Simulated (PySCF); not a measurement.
# How long does PBE0 take for C9H14?

C9H14 (SMILES C#CC(C)C=CC(C)C) has 23 atoms, and is taken here as neutral and with spin multiplicity 1. An NMR calculation at the PBE0/pcSseg-1 level (223 basis functions) took 40 s in PySCF, on 1 thread of an Intel Xeon at 2.8 GHz.

Neighbour distances: C–C 1.20 to 1.53 Å, C–H 1.05 to 1.10 Å. NMR calculations, computed with PySCF 2.14.0 (with in-house routines). Settings: pcSseg-1 (223 functions); density fitting. Hardware for each run: 1 thread of an Intel Xeon at 2.8 GHz.
- OLYP: 63 s; mean C shielding 120.2 ppm, mean H shielding 29.71 ppm, HOMO–LUMO gap 5.45 eV
- PBE0: 40 s; mean C shielding 121.4 ppm, mean H shielding 29.68 ppm, HOMO–LUMO gap 7.55 eV

On like hardware and at like settings, PBE0 took about 0.63 times as long as OLYP. A ratio under one can come from fewer iterations or a quieter host.

Times are wall-clock times, each measured once on a host shared with other jobs, which makes it rough. The results hold for the settings shown, and need not be converged.
